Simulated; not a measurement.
# C3H8Al at 2 levels of theory: results, times and hardware

C3H8Al (SMILES C[CH](C)[AlH]) has 12 atoms, and is taken here as neutral and with spin multiplicity 4, which need not be its ground state. A run at the r²SCAN50-D3(BJ)-ATM/def2-TZVPD level (226 basis functions) took 37 s, on 4 threads of an Arm Neoverse V2.

Neighbour distances: Al–C 1.99 Å, C–C 1.53 Å, Al–H 1.61 Å, C–H 1.09 to 1.10 Å. Single points, computed with an electronic-structure code. Settings: unrestricted. Hardware for each run: 4 threads of an Arm Neoverse V2.
- SVWN5 (aug-cc-pVDZ, 168 functions; also forces): 2.7 s; energy −359.16976 hartree, dipole 4.08 D
- r²SCAN50-D3(BJ)-ATM (def2-TZVPD, 226 functions): 37 s; energy −361.29052 hartree

No ratio is drawn from the two times, since the runs differ in settings.

The r²SCAN50-D3(BJ)-ATM/def2-TZVPD run was launched with `dft run in.yaml --threads 4 --pin off --events-out ev --progress --plain --max-ram 10444MiB`.

Each time is the wall time of a single run on a host shared with other jobs, which makes it rough. The program was a development build of December 2026, and later builds may differ in speed. Unless noted, its times include a search for a lower state from other starts. The results hold for the settings shown, and need not be converged.
